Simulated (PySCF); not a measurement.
# Timings for AlSiNH4Br2: PBE, CCSD(T) and more

AlSiNH4Br2 has 9 atoms, and is taken here as neutral and with spin multiplicity 1. A run at the CCSD(T)/def2-TZVPP level (267 basis functions) finished in 15 min in PySCF, on 2 threads of an Intel Xeon 6975P-C (Granite Rapids).

Neighbour distances include: Al–Br 2.24 Å, Si–N 1.73 Å, Al–N 1.76 Å, Si–H 1.48 to 1.49 Å. Single points, run with PySCF 2.14.0. Settings: def2-TZVPP (267 functions); density fitting. Each run used 2 threads of an Intel Xeon 6975P-C (Granite Rapids).

| Method | Energy (hartree) | Correlation energy (hartree) | HOMO–LUMO gap (eV) | Dipole (D) | Wall time | Notes |
| --- | --- | --- | --- | --- | --- | --- |
| PBE-D4 | −5736.50710 | – | 4.88 | 1.41 | 19 s |  |
| SVWN5 | −5727.87506 | – | 4.75 | 1.50 | 14 s |  |
| r²SCAN-D4 | −5737.52787 | – | 5.60 | 1.48 | 29 s |  |
| B3LYP-D4 | −5737.75371 | – | 6.56 | 1.48 | 16 s |  |
| PBE0-D4 | −5736.74639 | – | 7.04 | 1.47 | 15 s |  |
| ωB97M-V | −5737.29168 | – | 10.99 | 1.49 | 71 s |  |
| PBE-QIDH | −5735.86425 | – | – | – | 16 s | 39 frozen orbitals |
| MP2 | −5733.44931 | −0.72311 | – | – | 6.3 s | 39 frozen orbitals |
| CCSD(T) | −5733.53621 | −0.81001 | – | – | 15 min | 39 frozen orbitals |

On like hardware and at like settings, ωB97M-V took about 3.8 times as long as PBE-D4, PBE-QIDH about 0.84 times and MP2 about 0.33 times. A ratio under one can come from fewer iterations or a quieter host. No ratio to PBE-D4 is drawn for CCSD(T), because of possibly different loads on the hosts. MP2 gives 89 % of the correlation energy of CCSD(T).

The CCSD(T) run was launched with `python input.py`.

Each time is the wall time of a single run on a shared host, where other jobs can slow it. Results belong to these settings; their convergence is not shown here.
